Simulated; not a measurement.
# Timings for Sb2AsP: PBE, PBE0 and more

Sb2AsP has 4 atoms, and is taken here as neutral and with spin multiplicity 3, which need not be its ground state. A run at the PBE0-D4/def2-TZVP level (185 basis functions) took 34 s, on 4 threads of an Intel Xeon at 2.5 GHz. Every run below took under a minute.

Neighbour distances: Sb–Sb 2.80 Å, Sb–As 2.63 Å, Sb–P 2.55 Å, As–P 2.35 Å. Single points, run with an electronic-structure code. Settings: def2-TZVP (185 functions); unrestricted; no search from other starts; core potential. Each run used 4 threads of an Intel Xeon at 2.5 GHz.

| Method | Energy (hartree) | Wall time | Notes |
| --- | --- | --- | --- |
| PBE-D4 | −3057.28145 | 13 s | started from an earlier run |
| r²SCAN-D4 | −3057.91697 | 20 s | started from an earlier run |
| PBE0-D4 | −3057.38416 | 34 s |  |

No ratio to PBE-D4 is drawn for r²SCAN-D4 or PBE0-D4, because of different settings or a start from an earlier run.

The PBE0-D4 run was launched with `dft run in.yaml --threads 4 --pin off --events-out ev --progress --plain --max-ram 3916MiB`.

Each time is the wall time of a single run on a host shared with other jobs, which makes it rough. The program was a development build of December 2026, and later builds may differ in speed. The results hold for the settings shown, and need not be converged.
